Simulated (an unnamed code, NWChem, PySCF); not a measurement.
# How long does CCSD(T) take for C6H5F?

C6H5F (SMILES Fc1ccccc1) has 12 atoms, and is taken here as neutral and with spin multiplicity 1. A run at the CCSD(T)/def2-TZVPP level (287 basis functions) finished in 5.1 min in the unnamed code, on 4 threads of an Intel Xeon.

Neighbour distances: C–F 1.34 Å, C–C 1.38 to 1.39 Å, C–H 1.08 Å. Single points, run with the unnamed code.

| Method | Basis | Energy (hartree) | Correlation energy (hartree) | HOMO–LUMO gap (eV) | Dipole (D) | Wall time | Hardware | Notes |
| --- | --- | --- | --- | --- | --- | --- | --- | --- |
| BLYP-D4 | def2-TZVPP (287 functions) | −331.53545 | – | 4.73 | – | 3.4 s | 4 threads, Intel Xeon |  |
| revPBE-D4 | def2-TZVPP (287 functions) | −331.55445 | – | 4.77 | – | 3.4 s | 4 threads, Intel Xeon |  |
| B97M-V | def2-TZVPP (287 functions) | −331.59532 | – | 5.17 | – | 9.6 s | 4 threads, Intel Xeon |  |
| r²SCAN-D4 | def2-TZVPP (287 functions) | −331.44175 | – | 5.11 | 1.36 | 5.5 s | 4 threads, Intel Xeon | also forces |
| HF | 3-21G (73 functions) | −327.74272 | – | 12.93 | – | 1.1 s | 1 thread, Intel Xeon 6975P-C (Granite Rapids) |  |
| HSE06-D4 | def2-TZVPP (287 functions) | −331.23218 | – | 5.93 | – | 4.8 s | 4 threads, Intel Xeon |  |
| PBE0-D4 | def2-TZVPP (287 functions) | −331.24992 | – | 6.71 | – | 4.3 s | 4 threads, Intel Xeon |  |
| r²SCANh-D4 | def2-TZVPP (287 functions) | −331.42542 | – | 5.84 | – | 6.0 s | 4 threads, Intel Xeon |  |
| PBE-QIDH | def2-TZVPP (287 functions) | −331.18678 | – | – | – | 11 s | 4 threads, Intel Xeon | 7 frozen orbitals |
| MP2 | def2-QZVPP (549 functions) | −330.96494 | −1.26831 | – | – | 42 s | 4 threads, Intel Xeon | 7 frozen orbitals |
| RPA@PBE | def2-TZVPP (287 functions) | −331.46873 | −1.84978 | – | – | 9.0 s | 4 threads, Intel Xeon | 7 frozen orbitals |
| CCSD(T) | def2-TZVPP (287 functions) | −330.94681 | −1.26397 | – | – | 5.1 min | 4 threads, Intel Xeon | 7 frozen orbitals |

At the same numerical settings on the same kind of machine, PBE-QIDH/def2-TZVPP took about 3.1 times as long as BLYP-D4/def2-TZVPP, RPA@PBE/def2-TZVPP about 2.7 times and CCSD(T)/def2-TZVPP about 90 times. No ratio to BLYP-D4/def2-TZVPP is drawn for r²SCAN-D4/def2-TZVPP or MP2/def2-QZVPP, since the runs differ in settings.

The geometry is the same as above. Single points with forces, run with NWChem 7.3.0. Settings: 6-31G* (108 functions). Each one ran with 1 thread of an Intel Xeon 6975P-C (Granite Rapids).

| Method | Energy (hartree) | Correlation energy (hartree) | HOMO–LUMO gap (eV) | Dipole (D) | Notes |
| --- | --- | --- | --- | --- | --- |
| PBE | −331.07765 | – | 4.85 | 1.10 |  |
| HF | −329.55280 | – | 12.73 | 1.73 |  |
| B3LYP | −331.47613 | – | – | – |  |
| MP2 | −330.46503 | −0.91223 | – | – | 7 frozen orbitals |

Neighbour distances: C–F 1.34 Å, C–C 1.38 to 1.39 Å, C–H 1.08 Å. NMR calculations, run with PySCF 2.14.0 (with in-house routines). Settings: pcSseg-2 (322 functions); density fitting. Each one ran with 2 threads of an Intel Xeon 6975P-C (Granite Rapids).

| Method | Mean C shielding (ppm) | Mean H shielding (ppm) | HOMO–LUMO gap (eV) |
| --- | --- | --- | --- |
| KT3 | 55.0 | 24.42 | 4.81 |
| B97-2 | 48.7 | 24.20 | 6.41 |

The CCSD(T)/def2-TZVPP run was launched with `dft run in.yaml --threads 4 --pin off --events-out ev --progress --plain --max-ram 10444MiB`.

Times are wall-clock times, each measured once on a host shared with other jobs, which makes it rough. The times of the unnamed code are those of a development build of December 2026. Unless noted, its times include a search for a lower state from other starts. Results belong to these settings; their convergence is not shown here.
